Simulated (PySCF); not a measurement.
# How long does PBE0 take for C3H7F3OSi?

C3H7F3OSi (SMILES CC(O[SiH3])C(F)(F)F) has 15 atoms, and is taken here as neutral and with spin multiplicity 1. An NMR calculation at the PBE0/pcSseg-1 level (178 basis functions) took 54 s in PySCF, on 1 thread of an Intel Xeon at 2.5 GHz. Every run below took under five minutes.

Neighbour distances include: Si–O 1.68 Å, C–F 1.33 to 1.34 Å, C–O 1.40 Å, C–C 1.51 to 1.52 Å. NMR calculations, run with PySCF 2.14.0 (with in-house routines). Settings: pcSseg-1 (178 functions); density fitting. Each one ran with 1 thread of an Intel Xeon at 2.5 GHz.
- KT3: 80 s; mean C shielding 108.9 ppm, mean H shielding 28.17 ppm, HOMO–LUMO gap 6.56 eV
- PBE0 (continuum solvent, chloroform): 54 s; mean C shielding 110.3 ppm, mean H shielding 28.01 ppm, HOMO–LUMO gap 8.94 eV

No cost ratio is given, since the runs differ in settings.

Each time is the wall time of a single run on a shared host, where other jobs can slow it. Results belong to these settings; their convergence is not shown here.
